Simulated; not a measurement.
# Timings for CuZn2: PBE, PBE0 and more

CuZn2 has 3 atoms, and is taken here with a charge of −1 and with spin multiplicity 3, which need not be its ground state. A run at the PBE0-D4/def2-TZVPD level (150 basis functions) took 22 s, on 4 threads of an Arm Neoverse V1.

Neighbour distances: Cu–Zn 2.47 Å. Single points, computed with an electronic-structure code. Settings: def2-TZVPD (150 functions); unrestricted; no search from other starts. Each run used 4 threads of an Arm Neoverse V1.
- PBE-D4 (started from an earlier run): 14 s; energy −5198.57084 hartree
- r²SCAN-D4 (started from an earlier run): 48 s; energy −5199.28655 hartree
- PBE0-D4: 22 s; energy −5198.58585 hartree

No ratio to PBE-D4 is drawn for r²SCAN-D4 or PBE0-D4, because of different settings or a start from an earlier run. The highest filled level lies above zero in at least one run, where the extra charge is then held only by the finite basis.

The PBE0-D4 run was launched with `dft run in.yaml --threads 4 --pin off --events-out ev --progress --plain --max-ram 3916MiB`.

Times are wall-clock times, each measured once on a host shared with other jobs, which makes it rough. The program was a development build of December 2026, and later builds may differ in speed. Results belong to these settings; their convergence is not shown here.
